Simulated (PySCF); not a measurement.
# How long does PBE0 take for C8H13P?

C8H13P (SMILES CCCP1C=CCC=C1) has 22 atoms, and is taken here as neutral and with spin multiplicity 1. An NMR calculation at the PBE0/pcSseg-1 level (225 basis functions) took 33 s in PySCF, on 1 thread of an AMD EPYC 9R14 (Zen 4).

Neighbour distances: C–P 1.81 to 1.87 Å, C–C 1.34 to 1.53 Å, C–H 1.10 to 1.11 Å. NMR calculations, run with PySCF 2.14.0 (with in-house routines). Settings: pcSseg-1 (225 functions); density fitting. Each one ran with 1 thread of an AMD EPYC 9R14 (Zen 4).
- B97-2: 33 s; mean C shielding 104.4 ppm, mean H shielding 28.31 ppm, HOMO–LUMO gap 5.50 eV
- PBE0 (continuum solvent, dichloromethane): 33 s; mean C shielding 103.7 ppm, mean H shielding 28.09 ppm, HOMO–LUMO gap 5.83 eV

No cost ratio is given, since the runs differ in settings.

Each time is the wall time of a single run on a host shared with other jobs, which makes it rough. The results hold for the settings shown, and need not be converged.
